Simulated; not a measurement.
# CH6BGeLi at 2 levels of theory: results, times and hardware

CH6BGeLi has 10 atoms, and is taken here as neutral and with spin multiplicity 1. A run at the r²SCAN-D4/def2-SVP level (99 basis functions) needed 2.5 s, on 2 threads of an Arm Neoverse V1. Every run below took under ten seconds.

Neighbour distances include: Ge–C 2.05 Å, B–Ge 2.01 Å, Li–Ge 2.65 Å, Li–C 2.36 Å. Single points, run with an electronic-structure code. Each run used 2 threads of an Arm Neoverse V1.

| Method | Basis | Energy (hartree) | Wall time | Notes |
| --- | --- | --- | --- | --- |
| r²SCAN-D4 | def2-SVP (99 functions) | −2150.57584 | 2.5 s | no search from other starts |
| HF | STO-3G (39 functions) | −2124.23154 | 0.20 s |  |

No cost ratio is given, since the runs differ in settings.

The r²SCAN-D4/def2-SVP run was launched with `dft run input.yaml --threads 2 --pin off --max-ram 4350MiB --events-out events.jsonl --progress --plain --runs-dir runs`.

Each time is the wall time of a single run on a host shared with other jobs, which makes it rough. The times of the program are those of a development build of December 2026. Unless noted, its times include a search for a lower state from other starts. The results hold for the settings shown, and need not be converged.
